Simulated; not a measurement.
# How long does CCSD(T) take for C4H10GeO?

C4H10GeO (SMILES CC(=O)[CH](C)[GeH3]) has 16 atoms, and is taken here as neutral and with spin multiplicity 1. A run at the CCSD(T)/def2-SVP level (152 basis functions) needed 20 s, on 4 threads of an Intel Xeon Platinum 8375C (Ice Lake). Every run below took under a minute.

Neighbour distances include: Ge–C 2.01 Å, C–O 1.22 Å, C–C 1.52 to 1.53 Å, Ge–H 1.55 Å. Single points, computed with an electronic-structure code. Each one ran with 4 threads of an Intel Xeon Platinum 8375C (Ice Lake).
- MP2 (def2-TZVPP, 343 functions; 14 frozen orbitals): 6.9 s; energy −2308.78536 hartree, correlation energy −1.18007 hartree
- CCSD(T) (def2-SVP, 152 functions; 14 frozen orbitals): 20 s; energy −2308.15084 hartree, correlation energy −1.07157 hartree

No cost ratio is given, since the runs differ in settings.

Another geometry was used too. Neighbour distances include: Ge–C 2.00 Å, C–O 1.21 Å, C–C 1.50 to 1.52 Å, Ge–H 1.49 to 1.50 Å. Single point, computed with an electronic-structure code. Settings: def2-SVP (152 functions); no search from other starts. r²SCAN-D4 took 1.3 s on 4 threads of an Intel Xeon Platinum 8375C (Ice Lake). Result: energy −2310.08502 hartree.

The CCSD(T)/def2-SVP run was launched with `dft run input.yaml --threads 4 --pin off --max-ram 7830MiB --events-out events.jsonl --progress --plain --runs-dir runs`.

Each time is the wall time of a single run on a host shared with other jobs, which makes it rough. The times of the program are those of a development build of December 2026. Unless noted, its times include a search for a lower state from other starts. Results belong to these settings; their convergence is not shown here.
